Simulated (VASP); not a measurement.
# Timings for DyAl: PBE and r²SCAN

The system is a crystal of composition DyAl. A run at the r²SCAN level (2 atoms, 18×18×18 k mesh) took 30 min in VASP, with 1 MPI rank on an Intel Xeon Platinum 8488C (Sapphire Rapids).

Cell: 2 atoms, space group Pm-3m, edges of 3.584 Å, angles of 90°, 23.01 Å³ per atom. Single points with populations, run with VASP 6.6.1. Settings: spin-polarised. Each run used 1 MPI rank on an Intel Xeon Platinum 8488C (Sapphire Rapids).

| Method | Basis | k mesh | Gap (eV) | Pressure (GPa) | Net moment (μB) | Wall time | Notes |
| --- | --- | --- | --- | --- | --- | --- | --- |
| PBE | PAW (Al, Dy), 520 eV | 8×8×8 | none | 1.9 | 4.71 | 4.0 min | also fields on a grid |
| r²SCAN | PAW (Al, Dy_3), 900 eV | 18×18×18 | none | 0.0 | 0.00 | 30 min |  |

No ratio is drawn from the two times, since the runs differ in settings.

The r²SCAN run was launched with `mpirun -np 1 vasp_std > vasp.out`.

Each time is the wall time of a single run on a shared host, where other jobs can slow it. Some runs may not have reached the lowest state. The results hold for the settings shown, and need not be converged.
